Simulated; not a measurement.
# Ca4H4O6: results and run times by method

Ca4H4O6 has 14 atoms, and is taken here as neutral and with spin multiplicity 3, which need not be its ground state. A run at the PBE0-D4/def2-SVP level (200 basis functions) took 38 s, on 4 threads of an Arm Neoverse V2. Every run below took under a minute.

Neighbour distances: Ca–Ca 3.14 to 4.29 Å, Ca–O 2.02 to 2.38 Å, O–H 0.96 Å. Single points, computed with an electronic-structure code. Settings: def2-SVP (200 functions); unrestricted; no search from other starts. Each one ran with 4 threads of an Arm Neoverse V2.

| Method | Energy (hartree) | Wall time | Notes |
| --- | --- | --- | --- |
| PBE-D4 | −3162.57965 | 34 s | started from an earlier run |
| PBE0-D4 | −3162.73903 | 38 s |  |

No ratio is drawn from the two times, since the runs differ in settings.

The PBE0-D4 run was launched with `dft run in.yaml --threads 4 --pin off --events-out ev --progress --plain --max-ram 4787MiB`.

Each time is the wall time of a single run on a host shared with other jobs, which makes it rough. The program was a development build of December 2026, and later builds may differ in speed. The results hold for the settings shown, and need not be converged.
